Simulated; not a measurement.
# How long does CCSD(T) take for Ag2?

Ag2 (SMILES [Ag][Ag]) has 2 atoms, and is taken here as neutral and with spin multiplicity 1. A run at the CCSD(T)/def2-QZVPP level (176 basis functions) finished in 9.0 s, on one NVIDIA H100 GPU and 2 threads of an AMD EPYC 7R13 (Zen 3). Every run below took under ten seconds.

Neighbour distances: Ag–Ag 2.58 Å. Single points, run with an electronic-structure code. Settings: core potential.

| Method | Basis | Energy (hartree) | Correlation energy (hartree) | HOMO–LUMO gap (eV) | Wall time | Hardware | Notes |
| --- | --- | --- | --- | --- | --- | --- | --- |
| LDA | def2-TZVPP (112 functions) | −293.49080 | – | 2.09 | 0.55 s | 2 threads, AMD EPYC 7R13 (Zen 3) |  |
| BLYP-D4 | def2-TZVPP (112 functions) | −293.95218 | – | 1.98 | 1.1 s | 2 threads, AMD EPYC 7R13 (Zen 3) |  |
| B97M-V | def2-TZVPP (112 functions) | −293.98851 | – | 2.01 | 2.7 s | 2 threads, AMD EPYC 7R13 (Zen 3) |  |
| r²SCAN-D4 | def2-TZVPP (112 functions) | −294.09788 | – | 2.30 | 2.0 s | 2 threads, AMD EPYC 7R13 (Zen 3) | also forces |
| BHLYP-D4 | def2-TZVPP (112 functions) | −293.80935 | – | 4.44 | 1.1 s | 2 threads, AMD EPYC 7R13 (Zen 3) |  |
| HSE06-D4 | def2-TZVPP (112 functions) | −293.99012 | – | 2.63 | 1.1 s | 2 threads, AMD EPYC 7R13 (Zen 3) |  |
| PBE0-D4 | def2-TZVPP (112 functions) | −293.99124 | – | 3.35 | 1.0 s | 2 threads, AMD EPYC 7R13 (Zen 3) |  |
| PBE-QIDH | def2-TZVPP (112 functions) | −293.87396 | – | – | 2.1 s | 2 threads, AMD EPYC 7R13 (Zen 3) | no frozen orbitals |
| RPA@PBE | def2-TZVPP (112 functions) | −293.98597 | −1.77739 | – | 1.9 s | 2 threads, AMD EPYC 7R13 (Zen 3) | no frozen orbitals |
| CCSD(T) | def2-TZVPP (112 functions) | −293.57271 | −1.32417 | – | 6.5 s | 2 threads, AMD EPYC 7R13 (Zen 3) | no frozen orbitals |
| CCSD(T) | def2-QZVPP (176 functions) | −293.74935 | −1.49809 | – | 9.0 s | 1 × NVIDIA H100 + 2 threads, AMD EPYC 7R13 (Zen 3) | no frozen orbitals |

At the same numerical settings on the same kind of machine, PBE-QIDH/def2-TZVPP took about 1.9 times as long as BLYP-D4/def2-TZVPP, RPA@PBE/def2-TZVPP about 1.7 times and CCSD(T)/def2-TZVPP about 5.9 times. No ratio to BLYP-D4/def2-TZVPP is drawn for r²SCAN-D4/def2-TZVPP or CCSD(T)/def2-QZVPP, since the runs differ in hardware or settings.

The CCSD(T)/def2-QZVPP run was launched with `dft run in.yaml --threads 2 --pin off --events-out ev --progress --plain --max-ram 32768MiB --backend cuda --devices 0, --max-vram 18GiB`.

Times are wall-clock times, each measured once on a shared host, where other jobs can slow it. Other jobs may have used the GPU too. The times of the program are those of a development build of December 2026. Unless noted, its times include a search for a lower state from other starts. The results hold for the settings shown, and need not be converged.
